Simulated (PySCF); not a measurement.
# C7H15B at 2 levels of theory: results, times and hardware

C7H15B (SMILES CCC1CBCC1C) has 23 atoms, and is taken here as neutral and with spin multiplicity 1. An NMR calculation at the PBE0/pcSseg-1 level (211 basis functions) took 72 s in PySCF, on 1 thread of an Intel Xeon at 2.7 GHz. Every run below took under five minutes.

Neighbour distances: C–C 1.52 to 1.55 Å, B–C 1.57 Å, C–H 1.10 to 1.11 Å, B–H 1.21 Å. NMR calculations, run with PySCF 2.14.0 (with in-house routines). Settings: pcSseg-1 (211 functions); density fitting. Hardware for each run: 1 thread of an Intel Xeon at 2.7 GHz.
- PBE0 (also field gradients and fields on a grid): 72 s; mean C shielding 151.9 ppm, mean H shielding 29.63 ppm, HOMO–LUMO gap 7.64 eV
- ωB97X-D: 76 s; mean C shielding 152.8 ppm, mean H shielding 29.81 ppm, HOMO–LUMO gap 11.45 eV

No cost ratio is given, since the runs differ in settings.

Times are wall-clock times, each measured once on a shared host, where other jobs can slow it. Results belong to these settings; their convergence is not shown here.
